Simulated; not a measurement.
# How long does r²SCAN take for Be2Re2Ge3P2?

The system is a crystal of composition Be2Re2Ge3P2. A run at the r²SCAN level (9 atoms, 12×12×4 k mesh) needed 58 s, on 1 thread of an Arm Neoverse V2. Every run below took under a minute.

Cell: 9 atoms, space group P-3m1, edges of 3.309, 3.309 and 13.506 Å, angles of 90°, 90° and 120°, 14.23 Å³ per atom. Single points with forces and stress, computed with an electronic-structure code. Settings: no spin polarisation. Each one ran with 1 thread of an Arm Neoverse V2.
- PBE (plane waves to 420 eV with PAW; 6×6×2 mesh): 4.9 s; no gap, pressure −0.1 GPa, largest force 0.171 eV/Å
- r²SCAN (plane waves to 500 eV with PAW; 12×12×4 mesh): 58 s; no gap, pressure −2.8 GPa, largest force 0.188 eV/Å

No ratio is drawn from the two times, since the runs differ in settings.

The r²SCAN run was launched with `dft run input.yaml --threads 1 --pin off --max-ram 2560MiB --backend cpu --events-out ev --progress --plain --runs-dir out`.

Times are wall-clock times, each measured once on a shared host, where other jobs can slow it. The times of the program are those of a development build of December 2026. Results belong to these settings; their convergence is not shown here.
